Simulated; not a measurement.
# The cost of calculations on C3H5FSi

C3H5FSi (SMILES C=C1C[SiH]1F) has 10 atoms, and is taken here as neutral and with spin multiplicity 3, which need not be its ground state. A run at the B3LYP-D4/def2-SVP level (99 basis functions) needed 7.5 s, on 4 threads of an Arm Neoverse V2. Every run below took under ten seconds.

Neighbour distances include: Si–F 1.59 Å, Si–C 1.80 to 1.84 Å, C–C 1.32 to 1.54 Å, Si–H 1.47 Å. Single points, run with an electronic-structure code. Each one ran with 4 threads of an Arm Neoverse V2.

| Method | Basis | Energy (hartree) | Dipole (D) | Wall time | Notes |
| --- | --- | --- | --- | --- | --- |
| PBEsol | cc-pVTZ-DK (224 functions) | −505.58658 | 1.21 | 7.0 s | unrestricted; also forces |
| B3LYP-D4 | def2-SVP (99 functions) | −506.26664 | – | 7.5 s | restricted open-shell |

No ratio is drawn from the two times, since the runs differ in settings.

The B3LYP-D4/def2-SVP run was launched with `dft run in.yaml --threads 4 --pin off --events-out ev --progress --plain --max-ram 10444MiB`.

Each time is the wall time of a single run on a host shared with other jobs, which makes it rough. The times of the program are those of a development build of December 2026. Unless noted, its times include a search for a lower state from other starts. Results belong to these settings; their convergence is not shown here.
